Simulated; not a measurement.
# How long does r²SCAN take for Ga5Sb3As2?

The system is a crystal of composition Ga5Sb3As2. A run at the r²SCAN level (10 atoms, 12×12×12 k mesh) finished in 5.7 min, on 4 threads of an Intel Xeon 6975P-C (Granite Rapids).

Cell: 10 atoms, space group I-4m2, edges of 15.355 Å, angles of 164°, 164° and 22.7°, 27.39 Å³ per atom. Single points with forces and stress, computed with an electronic-structure code. Settings: no spin polarisation.
- LDA (plane waves to 420 eV with PAW; 12×12×12 mesh; also bands on a path, DOS, Bader charges, populations and fields on a grid): 12 min on 4 threads of an Intel Xeon at 2.5 GHz (Skylake/Cascade Lake); no gap, pressure −4.0 GPa, largest force 0.025 eV/Å
- PBE (plane waves to 420 eV with PAW; 6×6×6 mesh): 8.4 s on 4 threads of an Intel Xeon 6975P-C (Granite Rapids); no gap, pressure 0.0 GPa, largest force 0.005 eV/Å
- r²SCAN (plane waves to 500 eV with PAW; 12×12×12 mesh; also bands on a path, DOS, Bader charges, populations and fields on a grid): 5.7 min on 4 threads of an Intel Xeon 6975P-C (Granite Rapids); no gap, pressure −2.2 GPa, largest force 0.016 eV/Å

No ratio to PBE is drawn for r²SCAN, since the runs differ in settings.

The r²SCAN run was launched with `dft run input.yaml --threads 4 --pin off --max-ram 8192MiB --backend cpu --events-out ev --progress --plain --runs-dir out`.

Each time is the wall time of a single run on a host shared with other jobs, which makes it rough. The times of the program are those of a development build of December 2026. The results hold for the settings shown, and need not be converged.
